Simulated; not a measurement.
The cost of calculations on AlSnSiH5ClF

AlSnSiH5ClF has 10 atoms, and is taken here as neutral and with spin multiplicity 1. A run at the r²SCAN-D4/def2-SVP level (119 basis functions) needed 1.7 s, on 2 threads of an Intel Xeon 6975P-C (Granite Rapids).

Neighbour distances include: Sn–Si 2.63 Å, Al–Cl 2.04 Å, Al–Si 2.50 Å, Al–F 1.66 Å. No bond of normal length joins AlSnSiH3ClF, H and H, which come within 0.82 Å. Single points, computed with an electronic-structure code. Hardware for each run: 2 threads of an Intel Xeon 6975P-C (Granite Rapids).

Method     Basis                     Energy (hartree)  HOMO–LUMO gap (eV)  Wall time  Notes
r²SCAN-D4  def2-SVP (119 functions)  −1308.87474       1.40                1.7 s      no search from other starts; core potential
HF         STO-3G (64 functions)     −7043.40613       –                   0.79 s

No cost ratio is given, since the runs differ in settings.

The r²SCAN-D4/def2-SVP run was launched with:
    dft run input.yaml --threads 2 --pin off --max-ram 4350MiB --events-out events.jsonl --progress --plain --runs-dir runs

Each time is the wall time of a single run on a host shared with other jobs, which makes it rough. The program was a development build of December 2026, and later builds may differ in speed. Unless noted, its times include a search for a lower state from other starts. The results hold for the settings shown, and need not be converged.
